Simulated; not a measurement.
# How long does r²SCAN take for Yb3PbO?

The system is a crystal of composition Yb3PbO. A relaxation of cell and atoms at the r²SCAN level (5 atoms, 6×6×6 k mesh) finished in 11 s, on 8 threads of an Intel Xeon 6975P-C (Granite Rapids). Every run below took under a minute.

Starting cell: 5 atoms, space group Pm-3m, edges of 4.875 Å, angles of 90°, 23.17 Å³ per atom. Relaxations of cell and atoms, computed with an electronic-structure code. Further output: fields on a grid. Settings: a 6×6×6 k mesh; no spin polarisation.

| Method | Basis | Relaxed volume (Å³/atom) | Gap (eV) | Wall time | Hardware |
| --- | --- | --- | --- | --- | --- |
| PBE | PAW, 420 eV | 22.68 | none | 7.1 s | 8 threads, Arm Neoverse V1 |
| PBEsol | PAW, 420 eV | 21.28 | none | 12 s | 8 threads, Arm Neoverse V1 |
| r²SCAN | PAW, 500 eV | 21.96 | none | 11 s | 8 threads, Intel Xeon 6975P-C (Granite Rapids) |

No ratio to PBE is drawn for r²SCAN, since the runs differ in hardware and settings.

The r²SCAN run was launched with `dft run input.yaml --threads 8 --pin off --max-ram 14336MiB --backend cpu --events-out ev --progress --plain --runs-dir out`.

Times are wall-clock times, each measured once on a host shared with other jobs, which makes it rough. The times of the program are those of a development build of December 2026. Results belong to these settings; their convergence is not shown here.
